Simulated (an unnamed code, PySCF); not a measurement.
# C3H2BrN3 at 4 levels of theory: results, times and hardware

C3H2BrN3 (SMILES Brc1ncncn1) has 9 atoms, and is taken here as neutral and with spin multiplicity 1. A run at the CCSD(T)/def2-SVP level (126 basis functions) took 37 s in the unnamed code, on 2 threads of an Intel Xeon at 2.7 GHz.

Neighbour distances: C–Br 1.90 Å, C–N 1.33 to 1.34 Å, C–H 1.10 Å. Single points, run with the unnamed code. Hardware for each run: 2 threads of an Intel Xeon at 2.7 GHz.
- MP2 (def2-TZVPP, 262 functions; 15 frozen orbitals): 15 s; energy −2851.93637 hartree, correlation energy −1.31235 hartree
- CCSD(T) (def2-SVP, 126 functions; 15 frozen orbitals): 37 s; energy −2851.12844 hartree, correlation energy −1.14145 hartree

No ratio is drawn from the two times, since the runs differ in settings.

Another geometry was used too. Neighbour distances: C–Br 1.87 Å, C–N 1.32 Å, C–H 1.08 Å. TDDFT calculation with polarisability and fields on a grid, run with PySCF 2.14.0 (with in-house routines). Settings: def2-SVPD (177 functions); density fitting; PBE0 (6 singlets and 2 triplets). Result: lowest singlet excitation 4.60 eV, HOMO–LUMO gap 6.29 eV.

Neighbour distances: C–Br 1.87 Å, C–N 1.32 Å, C–H 1.08 Å. Single point, computed with the unnamed code. Settings: def2-SVP (126 functions); no search from other starts. r²SCAN-D4 took 3.3 s on 2 threads of an Intel Xeon at 2.7 GHz. Result: energy −2853.23981 hartree.

The CCSD(T)/def2-SVP run was launched with `dft run input.yaml --threads 2 --pin off --max-ram 4350MiB --events-out events.jsonl --progress --plain --runs-dir runs`.

Each time is the wall time of a single run on a host shared with other jobs, which makes it rough. The unnamed code was a development build of December 2026, and later builds may differ in speed. Unless noted, its times include a search for a lower state from other starts. The results hold for the settings shown, and need not be converged.
